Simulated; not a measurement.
# Timings for In3BiAs2: PBE and r²SCAN

The system is a crystal of composition In3BiAs2. A run at the r²SCAN level (6 atoms, 8×8×8 k mesh) took 63 s, on 2 threads of an Arm Neoverse V2. Every run below took under five minutes.

Cell: 6 atoms, space group I-4m2, edges of 10.015 Å, angles of 154.2°, 154.2° and 36.8°, 31.61 Å³ per atom. Single points with forces, stress and bands on a path, computed with an electronic-structure code. Settings: an 8×8×8 k mesh; no spin polarisation. Each run used 2 threads of an Arm Neoverse V2.

| Method | Basis | Gap (eV) | Pressure (GPa) | Largest force (eV/Å) | Wall time |
| --- | --- | --- | --- | --- | --- |
| PBE | PAW, 420 eV | none | 1.8 | 0.030 | 33 s |
| r²SCAN | PAW, 500 eV | none | 0.0 | 0.004 | 63 s |

No cost ratio is given, since the runs differ in settings.

The r²SCAN run was launched with `dft run input.yaml --threads 2 --pin off --max-ram 3686MiB --backend cpu --events-out ev --progress --plain --runs-dir out`.

Times are wall-clock times, each measured once on a host shared with other jobs, which makes it rough. The times of the program are those of a development build of December 2026. Results belong to these settings; their convergence is not shown here.
